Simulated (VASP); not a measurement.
# The cost of calculations on Pu3Pb

The system is a crystal of composition Pu3Pb. A run at the HSE06 level (4 atoms, 4×4×4 k mesh) took 56 min in VASP, on one NVIDIA H100 GPU and 1 MPI rank on an AMD EPYC 7R13 (Zen 3).

Cell: 4 atoms, space group Pm-3m, edges of 4.898 Å, angles of 90°, 29.38 Å³ per atom. Single points with populations, run with VASP 6.6.1. Settings: a 4×4×4 k mesh; spin-polarised.

| Method | Basis | Gap (eV) | Pressure (GPa) | Net moment (μB) | Wall time | Hardware | Notes |
| --- | --- | --- | --- | --- | --- | --- | --- |
| PBE+U | PAW (Pb_d, Pu), 500 eV | none | 3.1 | 19.00 | 2.4 min | 1 MPI rank, AMD EPYC 7R13 (Zen 3) | U = 4 eV on Pu; also fields on a grid |
| HSE06 | PAW (Pb_d, Pu), 450 eV | none | −1.7 | 18.05 | 56 min | 1 × NVIDIA H100 + 1 MPI rank, AMD EPYC 7R13 (Zen 3) |  |

No ratio is drawn from the two times, since the runs differ in hardware and settings. The time of HSE06 includes a first step with PBE, which took 2.0 min. A busy host probably lengthened the run of PBE+U.

Each step of the HSE06 run was launched with `mpirun -np 1 vasp_std > vasp.out`.

Times are wall-clock times, each measured once on a shared host, where other jobs can slow it. Other jobs may have used the GPU too. Some runs may not have reached the lowest state. The results hold for the settings shown, and need not be converged.
